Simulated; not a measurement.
# C2H5LiO: results and run times by method

C2H5LiO has 9 atoms, and is taken here as neutral and with spin multiplicity 1. A run at the CCSD(T)/def2-TZVPP level (182 basis functions) took 46 s, on 2 threads of an Arm Neoverse V1. Every run below took under a minute.

Neighbour distances include: C–O 1.21 Å, C–C 1.48 Å, Li–O 1.91 Å, C–H 1.09 to 1.11 Å. Single points, computed with an electronic-structure code. Settings: def2-TZVPP (182 functions). Each run used 2 threads of an Arm Neoverse V1.

| Method | Energy (hartree) | Correlation energy (hartree) | HOMO–LUMO gap (eV) | Wall time | Notes |
| --- | --- | --- | --- | --- | --- |
| PBE-D4 | −161.78931 | – | – | 2.3 s |  |
| r²SCAN-D4 | −161.90575 | – | – | 4.4 s |  |
| B3LYP-D4 | −162.02620 | – | – | 2.5 s |  |
| PBE0-D4 | −161.80199 | – | 2.97 | 2.6 s |  |
| ωB97M-V | −161.92299 | – | – | 8.5 s |  |
| CCSD(T) | −161.67795 | −0.67937 | – | 46 s | 3 frozen orbitals |

With matching settings and hardware, r²SCAN-D4 took about 1.9 times as long as PBE-D4, ωB97M-V about 3.7 times and CCSD(T) about 20 times.

The CCSD(T) run was launched with `dft run in.yaml --threads 2 --pin off --events-out ev --progress --plain --max-ram 4352MiB`.

Each time is the wall time of a single run on a shared host, where other jobs can slow it. The times of the program are those of a development build of December 2026. Unless noted, its times include a search for a lower state from other starts. Results belong to these settings; their convergence is not shown here.
